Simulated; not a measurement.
# C2H4MgSi at 2 levels of theory: results, times and hardware

C2H4MgSi has 8 atoms, and is taken here as neutral and with spin multiplicity 1. A geometry optimisation at the CAM-B3LYP-D4/def2-SVP level (84 basis functions) took 42 s, on 2 threads of an Intel Xeon Platinum 8488C (Sapphire Rapids). Every run below took under five minutes.

Neighbour distances at the start include: Mg–Si 2.79 Å, Si–C 1.77 to 1.78 Å, Mg–C 2.11 Å, Si–H 1.44 Å. Geometry optimisation, run with an electronic-structure code. Settings: def2-SVP (84 functions). CAM-B3LYP-D4 took 42 s on 2 threads of an Intel Xeon Platinum 8488C (Sapphire Rapids). Result: energy −567.76621 hartree, dipole 1.67 D.

Neighbour distances at the start include: Mg–Si 3.09 Å, Si–C 1.65 to 1.87 Å, Mg–C 2.03 Å, Si–H 1.42 Å. Geometry optimisation, run with an electronic-structure code. Settings: def2-SVP (84 functions). PBE-D4 took 66 s on 2 threads of an Intel Xeon Platinum 8175M (Skylake). Result: energy −567.46508 hartree, dipole 1.05 D.

The CAM-B3LYP-D4 run was launched with `dft run input.yaml --threads 2 --pin off --max-ram 3072MiB --backend cpu --events-out ev --progress --plain --runs-dir out`.

Times are wall-clock times, each measured once on a host shared with other jobs, which makes it rough. The times of the program are those of a development build of December 2026. Unless noted, its times include a search for a lower state from other starts. Results belong to these settings; their convergence is not shown here.
